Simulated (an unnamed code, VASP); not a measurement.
Ag16Ga16S31: results and run times by method

The system is a supercell of composition Ag16Ga16S31 with a charge of +2 per cell. A run at the HSE06 level (63 atoms, 1×1×1 shifted k mesh) took 44 s in the unnamed code, on one NVIDIA GB300 GPU and 8 threads of an Arm Neoverse V2.

Cell: 63 atoms, edges of 11.304, 11.304 and 10.496 Å, angles of 90°, 21.29 Å³ per atom. Single point with forces, populations and analysis of states, computed with the unnamed code. Settings: plane waves to 420 eV with PAW; a 1×1×1 shifted k mesh; no spin polarisation; symmetry off. HSE06 took 44 s on one NVIDIA GB300 GPU and 8 threads of an Arm Neoverse V2. Result: gap 2.69 eV, largest force 0.436 eV/Å.

Cell: 63 atoms, edges of 11.304, 11.304 and 10.496 Å, angles of 90°, 21.29 Å³ per atom. Its atoms' positions may differ from those above. Single point with forces and stress, run with VASP 6.6.1. Settings: plane waves to 400 eV with PAW (Ag, Ga_d, S); a 1×1×1 shifted k mesh; no spin polarisation; symmetry off. PBEsol result: largest force 0.092 eV/Å.

The HSE06 run was launched with:
    dft run in.yaml --threads 8 --pin off --max-ram 118750MiB --runs-dir r --events-out ev --progress --plain --backend cuda --devices 0,

Times are wall-clock times, each measured once on a shared host, where other jobs can slow it. Other jobs may have used the GPU too. The unnamed code was a development build of December 2026, and later builds may differ in speed. Gaps lie between the cell's highest filled and lowest empty level on the k mesh. The results hold for the settings shown, and need not be converged.
